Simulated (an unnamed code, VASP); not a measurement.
# The cost of calculations on Al24N24H2S

The system is a slab of composition Al24N24H2S. A run at the HSE06-D3(BJ) level (51 atoms, 1×1×1 k mesh) needed 30 min in VASP, on one NVIDIA H100 GPU and 1 MPI rank on an AMD EPYC 7R13 (Zen 3).

Cell: 51 atoms, edges of 9.336, 9.964 and 19.093 Å, angles of 90°. Single points with forces and stress, computed with VASP 6.6.1. Settings: a 1×1×1 k mesh; no spin polarisation.

| Method | Basis | Gap (eV) | Largest force (eV/Å) | Wall time | Hardware | Notes |
| --- | --- | --- | --- | --- | --- | --- |
| PBE-D3(BJ) | PAW (Al, H, N, S), 520 eV | 1.36 | 2.722 | 12 min | 1 MPI rank, Intel Xeon |  |
| RPBE | PAW (Al, H, N, S), 520 eV | 1.38 | 2.604 | 13 min | 1 MPI rank, Intel Xeon |  |
| r²SCAN+rVV10 | PAW (Al, H, N, S), 580 eV | 1.66 | 3.028 | 61 min | 1 MPI rank, Intel Xeon (Emerald Rapids) |  |
| HSE06-D3(BJ) | PAW (Al, H, N, S), 520 eV | 2.36 | 3.321 | 30 min | 1 × NVIDIA H100 + 1 MPI rank, AMD EPYC 7R13 (Zen 3) | PRECFOCK = Fast; also fields on a grid |

No ratio to PBE-D3(BJ) is drawn for r²SCAN+rVV10 or HSE06-D3(BJ), since the runs differ in hardware and settings. The gap is 1.00 eV wider with HSE06-D3(BJ) than with PBE-D3(BJ). The forces show that the atoms are well away from equilibrium. The times of r²SCAN+rVV10 and HSE06-D3(BJ) include a first step with PBE, which took 13 min and 2.4 min. A busy host probably lengthened the run of HSE06-D3(BJ).

The cell is the same as above. Single points, run with the unnamed code. Settings: a 1×1×1 k mesh; no spin polarisation. Each run used 8 threads of an Arm Neoverse V1.

| Method | Basis | Gap (eV) | Largest force (eV/Å) | Notes |
| --- | --- | --- | --- | --- |
| PBE-D3(BJ) | PAW, 420 eV | 1.38 | 2.702 | also forces |
| r²SCAN+rVV10 | PAW, 500 eV | 1.68 | 3.021 | also forces |
| HSE06-D3(BJ) | PAW, 420 eV | 2.37 | – |  |

No ratio to PBE-D3(BJ) is drawn for r²SCAN+rVV10 or HSE06-D3(BJ), since the runs differ in settings. The gap is 0.99 eV wider with HSE06-D3(BJ) than with PBE-D3(BJ). The forces show that the atoms are well away from equilibrium.

Each step of the HSE06-D3(BJ) (VASP) run was launched with `mpirun -np 1 vasp_gam > vasp.out`.

Times are wall-clock times, each measured once on a host shared with other jobs, which makes it rough. Other jobs may have used the GPU too. Gaps lie between the cell's highest filled and lowest empty level on the k mesh. Results belong to these settings; their convergence is not shown here.
